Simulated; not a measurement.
# Timings for C3H12ClGeN3: PBE, PBE0 and more

C3H12ClGeN3 has 20 atoms, and is taken here with a charge of +1 and with spin multiplicity 2. A run at the PBE0-D4/def2-TZVP level (343 basis functions) finished in 10 s, on one NVIDIA H100 GPU and 2 threads of an AMD EPYC 7R13 (Zen 3). Every run below took under a minute.

Neighbour distances include: Ge–Cl 2.20 Å, Ge–N 1.81 Å, C–N 1.45 Å, N–H 1.02 Å. Single points, computed with an electronic-structure code. Settings: def2-TZVP (343 functions); unrestricted; no search from other starts. Hardware for each run: one NVIDIA H100 GPU and 2 threads of an AMD EPYC 7R13 (Zen 3).

| Method | Energy (hartree) | Wall time | Notes |
| --- | --- | --- | --- |
| PBE-D4 | −2822.05010 | 7.0 s | started from an earlier run |
| PBE0-D4 | −2822.15132 | 10 s |  |
| r²SCAN0-D4 | −2822.62909 | 14 s | started from an earlier run |

No ratio to PBE-D4 is drawn for PBE0-D4 or r²SCAN0-D4, because of different settings or a start from an earlier run.

The PBE0-D4 run was launched with `dft run in.yaml --threads 2 --pin off --events-out ev --progress --plain --max-ram 32768MiB --backend cuda --devices 0, --max-vram 18GiB`.

Each time is the wall time of a single run on a shared host, where other jobs can slow it. Other jobs may have used the GPU too. The program was a development build of December 2026, and later builds may differ in speed. Results belong to these settings; their convergence is not shown here.
